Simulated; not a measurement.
# C3H11PSi2: results and run times by method

C3H11PSi2 (SMILES [SiH3][Si]1(P)CCC1) has 17 atoms, and is taken here as neutral and with spin multiplicity 1. A run at the CCSD(T)/def2-SVP level (151 basis functions) took 27 s, on 4 threads of an Arm Neoverse V1. Every run below took under a minute.

Neighbour distances include: Si–P 2.30 Å, Si–Si 2.36 Å, Si–C 1.92 Å, C–C 1.56 Å. Single points, computed with an electronic-structure code. Hardware for each run: 4 threads of an Arm Neoverse V1.
- MP2 (def2-TZVPP, 373 functions; 18 frozen orbitals): 14 s; energy −1039.59064 hartree, correlation energy −0.92233 hartree
- CCSD(T) (def2-SVP, 151 functions; 18 frozen orbitals): 27 s; energy −1039.07954 hartree, correlation energy −0.86278 hartree

No cost ratio is given, since the runs differ in settings.

Another geometry was used too. Neighbour distances include: Si–P 2.26 Å, Si–Si 2.34 Å, Si–C 1.93 Å, C–C 1.53 Å. Single point, computed with an electronic-structure code. Settings: def2-SVP (151 functions); no search from other starts. r²SCAN-D4 took 2.8 s on 4 threads of an Arm Neoverse V1. Result: energy −1040.72961 hartree.

The CCSD(T)/def2-SVP run was launched with `dft run input.yaml --threads 4 --pin off --max-ram 7830MiB --events-out events.jsonl --progress --plain --runs-dir runs`.

Each time is the wall time of a single run on a host shared with other jobs, which makes it rough. The times of the program are those of a development build of December 2026. Unless noted, its times include a search for a lower state from other starts. Results belong to these settings; their convergence is not shown here.
